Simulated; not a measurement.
C6MnN6S6 at 6 levels of theory: results, times and hardware

C6MnN6S6 has 19 atoms, and is taken here with a charge of −2 and with spin multiplicity 4, which need not be its ground state. A run at the RPA@PBE/pcseg-2 level (620 basis functions) took 15 s, on one NVIDIA H100 GPU and 2 threads of an AMD EPYC 7R13 (Zen 3).

Neighbour distances: Mn–N 1.91 Å, C–S 1.62 Å, C–N 1.19 Å. Single points, computed with an electronic-structure code. Settings: unrestricted; no search from other starts. Hardware for each run: one NVIDIA H100 GPU and 2 threads of an AMD EPYC 7R13 (Zen 3).

Method     Basis                      Energy (hartree)  Correlation energy (hartree)  Wall time  Notes
PBE-D4     def2-SVP (307 functions)   −4094.45138       –                             9.5 s      started from an earlier run
r²SCAN-D4  def2-TZVP (639 functions)  −4097.43922       –                             13 s       density fitting; started from an earlier run
PBE0-D4    def2-SVP (307 functions)   −4094.55861       –                             8.1 s      started from an earlier run
ωB97M-V    def2-TZVP (639 functions)  −4097.49341       –                             24 s       density fitting; started from an earlier run
MP2        def2-SVP (307 functions)   −4090.45233       −2.85609                      12 s       47 frozen orbitals; started from an earlier run
RPA@PBE    def2-SVP (307 functions)   −4091.68805       −4.43993                      9.0 s      47 frozen orbitals; started from an earlier run
RPA@PBE    pcseg-2 (620 functions)    −4094.42694       −5.59279                      15 s       47 frozen orbitals; density fitting

No ratio to PBE-D4/def2-SVP is drawn for the higher levels, because of different settings or a start from an earlier run. The highest filled level lies above zero in at least one run, where the extra charge is then held only by the finite basis. ⟨S²⟩ of the unrestricted determinant reaches 3.95, against 3.75 for a pure spin state.

The RPA@PBE/pcseg-2 run was launched with:
    dft run in.yaml --threads 2 --pin off --events-out ev --progress --plain --max-ram 32768MiB --backend cuda --devices 0, --max-vram 18GiB

Times are wall-clock times, each measured once on a host shared with other jobs, which makes it rough. Other jobs may have used the GPU too. The program was a development build of December 2026, and later builds may differ in speed. The results hold for the settings shown, and need not be converged.
